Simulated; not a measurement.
# Timings for GaSiH4Br: r²SCAN, CCSD(T) and more

GaSiH4Br (SMILES [SiH3][GaH][Br]) has 7 atoms, and is taken here as neutral and with spin multiplicity 1. A run at the CCSD(T)/def2-TZVP level (157 basis functions) finished in 21 s, on 2 threads of an Intel Xeon 6975P-C (Granite Rapids). Every run below took under a minute.

Neighbour distances: Ga–Br 2.31 Å, Ga–Si 2.40 Å, Ga–H 1.57 Å, Si–H 1.49 to 1.50 Å. Single points, run with an electronic-structure code. Each run used 2 threads of an Intel Xeon 6975P-C (Granite Rapids).

| Method | Basis | Energy (hartree) | Correlation energy (hartree) | HOMO–LUMO gap (eV) | Dipole (D) | Wall time | Notes |
| --- | --- | --- | --- | --- | --- | --- | --- |
| PBE0 | def2-TZVPD (190 functions) | −4790.28743 | – | 5.46 | 2.09 | 6.0 s | also forces |
| CCSD(T) | def2-TZVP (157 functions) | −4787.66099 | −0.66864 | – | – | 21 s | 23 frozen orbitals |

No ratio is drawn from the two times, since the runs differ in settings.

Another geometry was used too. Neighbour distances: Ga–Br 2.31 Å, Ga–Si 2.42 Å, Ga–H 1.62 Å, Si–H 1.47 Å. Single point, run with an electronic-structure code. Settings: def2-SVP (102 functions); no search from other starts. r²SCAN-D4 took 0.84 s on 2 threads of an Intel Xeon 6975P-C (Granite Rapids). Result: energy −4790.25697 hartree, HOMO–LUMO gap 4.01 eV.

The CCSD(T)/def2-TZVP run was launched with `dft run input.yaml --threads 2 --pin off --max-ram 4350MiB --events-out events.jsonl --progress --plain --runs-dir runs`.

Each time is the wall time of a single run on a host shared with other jobs, which makes it rough. The times of the program are those of a development build of December 2026. Unless noted, its times include a search for a lower state from other starts. Results belong to these settings; their convergence is not shown here.
